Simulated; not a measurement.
# Timings for Sn19H28: PBE, RPA@PBE and more

Sn19H28 has 47 atoms, and is taken here as neutral and with spin multiplicity 1. A run at the RPA@PBE/def2-SVP level (634 basis functions) took 36 s, on one NVIDIA H100 GPU and 5 threads of an AMD EPYC 7R13 (Zen 3), building on an earlier run. Every run below took under a minute.

Neighbour distances: Sn–Sn 2.81 to 2.83 Å, Sn–H 1.73 to 1.75 Å. Single points, computed with an electronic-structure code. Settings: def2-SVP (634 functions); no search from other starts; core potential. Each one ran with one NVIDIA H100 GPU and 5 threads of an AMD EPYC 7R13 (Zen 3).

| Method | Energy (hartree) | Correlation energy (hartree) | HOMO–LUMO gap (eV) | Dipole (D) | Wall time | Notes |
| --- | --- | --- | --- | --- | --- | --- |
| PBE-D4 | −4088.80450 | – | 2.85 | 0.12 | 25 s | density fitting; started from an earlier run; also forces |
| r²SCAN-D4 | −4090.37746 | – | 3.20 | – | 22 s | density fitting; started from an earlier run |
| PBE0-D4 | −4089.03982 | – | – | 0.11 | 24 s | density fitting; also forces |
| MP2 | −4072.31742 | −2.14675 | – | – | 29 s | 76 frozen orbitals; started from an earlier run |
| RPA@PBE | −4073.68231 | −3.85363 | – | – | 36 s | 76 frozen orbitals; started from an earlier run |

No ratio to PBE-D4 is drawn for the higher levels, since the runs differ in settings. A busy host probably lengthened the runs of PBE-D4 and r²SCAN-D4.

The RPA@PBE run was launched with `dft run in.yaml --threads 5 --pin off --events-out ev --progress --plain --max-ram 66560MiB --backend cuda --devices 0, --max-vram 37GiB`.

Times are wall-clock times, each measured once on a host shared with other jobs, which makes it rough. Other jobs may have used the GPU too. The times of the program are those of a development build of December 2026. The results hold for the settings shown, and need not be converged.
